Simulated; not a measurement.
# GePNH5 at 2 levels of theory: results, times and hardware

GePNH5 (SMILES P[NH][GeH2]) has 8 atoms, and is taken here as neutral and with spin multiplicity 2. A run at the r²SCAN-D4/def2-SVP level (89 basis functions) took 1.2 s, on 2 threads of an Intel Xeon 6975P-C (Granite Rapids).

Neighbour distances include: Ge–N 1.88 Å, P–N 1.71 Å, Ge–H 1.57 Å, P–H 1.40 to 1.41 Å. Single points, computed with an electronic-structure code. Settings: unrestricted. Hardware for each run: 2 threads of an Intel Xeon 6975P-C (Granite Rapids).
- r²SCAN-D4 (def2-SVP, 89 functions; no search from other starts): 1.2 s; energy −2475.58484 hartree
- HF (STO-3G, 37 functions): 0.16 s; energy −2445.25831 hartree

No ratio is drawn from the two times, since the runs differ in settings.

The r²SCAN-D4/def2-SVP run was launched with `dft run input.yaml --threads 2 --pin off --max-ram 4350MiB --events-out events.jsonl --progress --plain --runs-dir runs`.

Times are wall-clock times, each measured once on a shared host, where other jobs can slow it. The program was a development build of December 2026, and later builds may differ in speed. Unless noted, its times include a search for a lower state from other starts. The results hold for the settings shown, and need not be converged.
